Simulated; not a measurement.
BNH4O at 14 levels of theory: results, times and hardware

BNH4O has 7 atoms, and is taken here as neutral and with spin multiplicity 1. A run at the CCSD(T)/def2-TZVPP level (149 basis functions) took 6.0 s, on 2 threads of an Intel Xeon 6975P-C (Granite Rapids). Every run below took under a minute.

Neighbour distances include: B–O 1.37 Å, B–N 1.40 Å, O–H 0.96 Å, N–H 1.00 to 1.01 Å. Single points, computed with an electronic-structure code. Each one ran with 2 threads of an Intel Xeon 6975P-C (Granite Rapids).

Method     Basis                       Energy (hartree)  Correlation energy (hartree)  HOMO–LUMO gap (eV)  Wall time  Notes
BLYP-D4    def2-TZVPP (149 functions)  −157.35652        –                             –                   0.70 s
PBE-D4     def2-TZVPP (149 functions)  −157.20396        –                             –                   0.60 s
B97M-V     def2-TZVPP (149 functions)  −157.37128        –                             –                   1.8 s
r²SCAN-D4  def2-TZVPP (149 functions)  −157.30868        –                             –                   1.0 s
HF         STO-3G (19 functions)       −154.36073        –                             –                   0.10 s
B3LYP-D4   def2-TZVPP (149 functions)  −157.41057        –                             –                   0.70 s
PBE0-D4    def2-TZVPP (149 functions)  −157.21481        –                             8.91                0.72 s
ωB97M-V    def2-TZVPP (149 functions)  −157.33454        –                             –                   1.6 s
B2PLYP     def2-TZVPP (149 functions)  −157.27821        –                             –                   1.1 s      3 frozen orbitals
MP2        def2-QZVPP (291 functions)  −157.10256        −0.60114                      –                   4.3 s      3 frozen orbitals
RPA@PBE    def2-TZVPP (149 functions)  −157.35712        −0.89383                      –                   1.3 s      3 frozen orbitals
CCSD(T)    def2-TZVPP (149 functions)  −157.09191        −0.59845                      –                   6.0 s      3 frozen orbitals

On like hardware and at like settings, B2PLYP/def2-TZVPP took about 0.64 times as long as B97M-V/def2-TZVPP, RPA@PBE/def2-TZVPP about 0.70 times and CCSD(T)/def2-TZVPP about 3.3 times. A ratio under one can come from fewer iterations or a quieter host. No ratio to B97M-V/def2-TZVPP is drawn for B3LYP-D4/def2-TZVPP, PBE0-D4/def2-TZVPP or MP2/def2-QZVPP, because of different settings or a very short run.

Neighbour distances at the start include: B–O 1.41 Å, B–N 1.55 Å, O–H 1.01 Å, N–H 1.06 Å. Geometry optimisations, computed with an electronic-structure code.

Method     Basis                      Energy (hartree)  Dipole (D)  Wall time  Hardware
revPBE     def2-SVP (62 functions)    −157.15457        0.57        7.4 s      1 thread, Intel Xeon 6975P-C (Granite Rapids)
r²SCAN-D4  def2-SVP (62 functions)    −157.11747        0.55        24 s       1 thread, Arm Neoverse V1
PBE0       def2-TZVP (117 functions)  −157.20943        0.63        11 s       2 threads, Arm Neoverse V2

No ratio to revPBE/def2-SVP is drawn for r²SCAN-D4/def2-SVP or PBE0/def2-TZVP, since the runs differ in hardware or settings.

The CCSD(T)/def2-TZVPP run was launched with:
    dft run in.yaml --threads 2 --pin off --events-out ev --progress --plain --max-ram 4352MiB

Times are wall-clock times, each measured once on a shared host, where other jobs can slow it. The times of the program are those of a development build of December 2026. Unless noted, its times include a search for a lower state from other starts. Results belong to these settings; their convergence is not shown here.
